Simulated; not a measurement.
# The cost of calculations on Hf2S4

Hf2S4 has 6 atoms, and is taken here as neutral and with spin multiplicity 3, which need not be its ground state. A run at the CCSD(T)/def2-SVP level (136 basis functions) took 2.0 min, on 4 threads of an Arm Neoverse V2, building on an earlier run.

Neighbour distances: Hf–Hf 2.72 Å, Hf–S 2.41 to 2.50 Å. Single points, run with an electronic-structure code. Settings: unrestricted; no search from other starts; core potential; started from an earlier run. Each one ran with 4 threads of an Arm Neoverse V2.

| Method | Basis | Energy (hartree) | Correlation energy (hartree) | Wall time | Notes |
| --- | --- | --- | --- | --- | --- |
| PBE-D4 | def2-TZVP (228 functions) | −1688.47885 | – | 23 s |  |
| revPBE-D4 | def2-TZVP (228 functions) | −1688.93162 | – | 23 s |  |
| r²SCAN-D4 | def2-TZVP (228 functions) | −1689.04816 | – | 1.7 min |  |
| PBE0-D4 | def2-TZVP (228 functions) | −1688.52957 | – | 33 s |  |
| ωB97X-V | def2-TZVP (228 functions) | −1688.77893 | – | 2.0 min |  |
| MP2 | def2-TZVP (228 functions) | −1686.59001 | −1.20873 | 18 s | 20 frozen orbitals |
| CCSD(T) | def2-SVP (136 functions) | −1685.79018 | −0.98704 | 2.0 min | 20 frozen orbitals |

No ratio to PBE-D4/def2-TZVP is drawn for the higher levels, because of different settings or a start from an earlier run.

The CCSD(T)/def2-SVP run was launched with `dft run in.yaml --threads 4 --pin off --events-out ev --progress --plain --max-ram 4787MiB`.

Each time is the wall time of a single run on a shared host, where other jobs can slow it. The times of the program are those of a development build of December 2026. Results belong to these settings; their convergence is not shown here.
